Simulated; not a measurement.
# How long does r²SCAN take for SrMg4?

The system is a crystal of composition SrMg4. A run at the r²SCAN level (5 atoms, 12×12×4 k mesh) took 30 s, on 1 thread of an Arm Neoverse V2. Every run below took under five minutes.

Starting cell: 10 atoms, space group P-3m1, edges of 6.395, 6.395 and 6.289 Å, angles of 90°, 90° and 120°, 22.27 Å³ per atom. Relaxation of cell and atoms, computed with an electronic-structure code. Settings: plane waves to 420 eV with PAW; a 3×3×3 k mesh; no spin polarisation. PBE took 90 s on 1 thread of an Arm Neoverse V2. Result: relaxed volume 34.23 Å³/atom, no gap.

Another cell: 5 atoms, space group P-3m1, edges of 3.500, 3.500 and 13.424 Å, angles of 90°, 90° and 120°, 28.49 Å³ per atom. Single point with forces and stress, computed with an electronic-structure code. Settings: plane waves to 500 eV with PAW; a 12×12×4 k mesh; no spin polarisation. r²SCAN took 30 s on 1 thread of an Arm Neoverse V2. Result: no gap, pressure −0.5 GPa, largest force 0.013 eV/Å.

The r²SCAN run was launched with `dft run input.yaml --threads 1 --pin off --max-ram 2560MiB --backend cpu --events-out ev --progress --plain --runs-dir out`.

Each time is the wall time of a single run on a shared host, where other jobs can slow it. The program was a development build of December 2026, and later builds may differ in speed. Results belong to these settings; their convergence is not shown here.
